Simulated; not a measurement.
# Rh3Te4: results and run times by method

The system is a crystal of composition Rh3Te4. A relaxation of cell and atoms at the r²SCAN level (7 atoms, 10×10×6 k mesh) finished in 3.7 min, on 4 threads of an Arm Neoverse V2. Every run below took under five minutes.

Starting cell: 7 atoms, space group C2/m, edges of 6.805, 6.805 and 6.850 Å, angles of 117.6°, 117.6° and 34°, 22.18 Å³ per atom. Relaxations of cell and atoms, run with an electronic-structure code. Settings: a 10×10×6 k mesh; no spin polarisation.
- PBE (plane waves to 420 eV with PAW): 1.7 min on 4 threads of an Intel Xeon 6975P-C (Granite Rapids); relaxed volume 22.50 Å³/atom, no gap
- r²SCAN (plane waves to 500 eV with PAW): 3.7 min on 4 threads of an Arm Neoverse V2; relaxed volume 22.20 Å³/atom, no gap

No cost ratio is given, since the runs differ in hardware and settings.

The r²SCAN run was launched with `dft run input.yaml --threads 4 --pin off --max-ram 8192MiB --backend cpu --events-out ev --progress --plain --runs-dir out`.

Each time is the wall time of a single run on a host shared with other jobs, which makes it rough. The program was a development build of December 2026, and later builds may differ in speed. The results hold for the settings shown, and need not be converged.
